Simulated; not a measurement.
Timings for BGeO: PBE, CCSDT(Q) and more

BGeO has 3 atoms, and is taken here with a charge of +1 and with spin multiplicity 5, which need not be its ground state. A run at the CCSDT(Q)/cc-pVTZ level (103 basis functions) needed 23 s, on one NVIDIA H100 GPU and 2 threads of an AMD EPYC 7R13 (Zen 3). Every run below took under a minute.

Neighbour distances: Ge–O 1.62 Å, B–Ge 1.87 Å. Single points, run with an electronic-structure code. Settings: cc-pVTZ (103 functions); unrestricted.

Method    Energy (hartree)  Correlation energy (hartree)  Wall time  Hardware                                            Notes
BLYP      −2176.59082       –                             12 s       1 × NVIDIA H100 + 2 threads, AMD EPYC 7R13 (Zen 3)
PBE       −2176.11671       –                             5.5 s      1 × NVIDIA H100 + 2 threads, AMD EPYC 7R13 (Zen 3)
r²SCAN    −2176.49755       –                             8.5 s      1 × NVIDIA H100 + 2 threads, AMD EPYC 7R13 (Zen 3)
HF        −2174.48380       –                             6.0 s      1 thread, AMD EPYC 7R13 (Zen 3)
B3LYP     −2176.58602       –                             3.4 s      1 × NVIDIA H100 + 2 threads, AMD EPYC 7R13 (Zen 3)
PBE0      −2176.17194       –                             10 s       1 × NVIDIA H100 + 2 threads, AMD EPYC 7R13 (Zen 3)
ωB97M-V   −2176.39567       –                             5.5 s      1 × NVIDIA H100 + 2 threads, AMD EPYC 7R13 (Zen 3)
B2PLYP    −2176.05779       –                             6.0 s      1 × NVIDIA H100 + 2 threads, AMD EPYC 7R13 (Zen 3)  16 frozen orbitals
RPA@PBE   −2174.98595       −0.55014                      8.0 s      1 × NVIDIA H100 + 2 threads, AMD EPYC 7R13 (Zen 3)  16 frozen orbitals
CCSD(T)   −2174.81620       −0.33237                      12 s       1 × NVIDIA H100 + 2 threads, AMD EPYC 7R13 (Zen 3)  16 frozen orbitals
CCSDT(Q)  −2174.81883       −0.33500                      23 s       1 × NVIDIA H100 + 2 threads, AMD EPYC 7R13 (Zen 3)  16 frozen orbitals

No ratio to PBE is drawn for the higher levels, because of searches for a lower state. CCSDT(Q) lies 2.63 millihartree below CCSD(T).

The CCSDT(Q) run was launched with:
    dft run in.yaml --threads 2 --pin off --events-out ev --progress --plain --max-ram 24576MiB --backend cuda --devices 0, --max-vram 18GiB

Times are wall-clock times, each measured once on a host shared with other jobs, which makes it rough. Other jobs may have used the GPU too. The program was a development build of December 2026, and later builds may differ in speed. Unless noted, its times include a search for a lower state from other starts. The results hold for the settings shown, and need not be converged.
